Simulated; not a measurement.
How long does CCSDT(Q) take for FeGe?

FeGe has 2 atoms, and is taken here as neutral and with spin multiplicity 7, which need not be its ground state. A run at the CCSDT(Q)/def2-TZVPP level (112 basis functions) took 86 s, on one NVIDIA H100 GPU and 2 threads of an AMD EPYC 7R13 (Zen 3). Every run below took under five minutes.

Neighbour distances: Fe–Ge 2.31 Å. Single points, computed with an electronic-structure code. Settings: def2-TZVPP (112 functions); unrestricted.

Method    Energy (hartree)  Correlation energy (hartree)  Dipole (D)  Wall time  Hardware                                            Notes
PBE       −3340.08004       –                             –           28 s       1 × NVIDIA H100 + 2 threads, AMD EPYC 7R13 (Zen 3)
r²SCAN    −3340.60209       –                             2.89        34 s       1 × NVIDIA H100 + 2 threads, AMD EPYC 7R13 (Zen 3)  also forces
HF        −3337.75255       –                             –           59 s       1 thread, AMD EPYC 7R13 (Zen 3)
B3LYP     −3340.69998       –                             –           12 s       1 × NVIDIA H100 + 2 threads, AMD EPYC 7R13 (Zen 3)
PBE0      −3340.13787       –                             3.13        20 s       1 × NVIDIA H100 + 2 threads, AMD EPYC 7R13 (Zen 3)  also forces
r²SCAN0   −3340.54550       –                             –           17 s       1 × NVIDIA H100 + 2 threads, AMD EPYC 7R13 (Zen 3)
B2PLYP    −3339.92098       –                             –           28 s       1 × NVIDIA H100 + 2 threads, AMD EPYC 7R13 (Zen 3)  23 frozen orbitals
RPA@PBE   −3338.17290       −0.53989                      –           24 s       1 × NVIDIA H100 + 2 threads, AMD EPYC 7R13 (Zen 3)  23 frozen orbitals
CCSDT(Q)  −3338.04308       −0.29054                      –           86 s       1 × NVIDIA H100 + 2 threads, AMD EPYC 7R13 (Zen 3)  23 frozen orbitals

No ratio to PBE is drawn for the higher levels, because of different settings or searches for a lower state. ⟨S²⟩ of the unrestricted determinant reaches 12.61, against 12.00 for a pure spin state. The T1 diagnostic reaches 0.091, so coupled cluster is less dependable here than usual.

The CCSDT(Q) run was launched with:
    dft run in.yaml --threads 2 --pin off --events-out ev --progress --plain --max-ram 15360MiB --backend cuda --devices 0, --max-vram 18GiB

Times are wall-clock times, each measured once on a shared host, where other jobs can slow it. Other jobs may have used the GPU too. The program was a development build of December 2026, and later builds may differ in speed. Unless noted, its times include a search for a lower state from other starts. The results hold for the settings shown, and need not be converged.
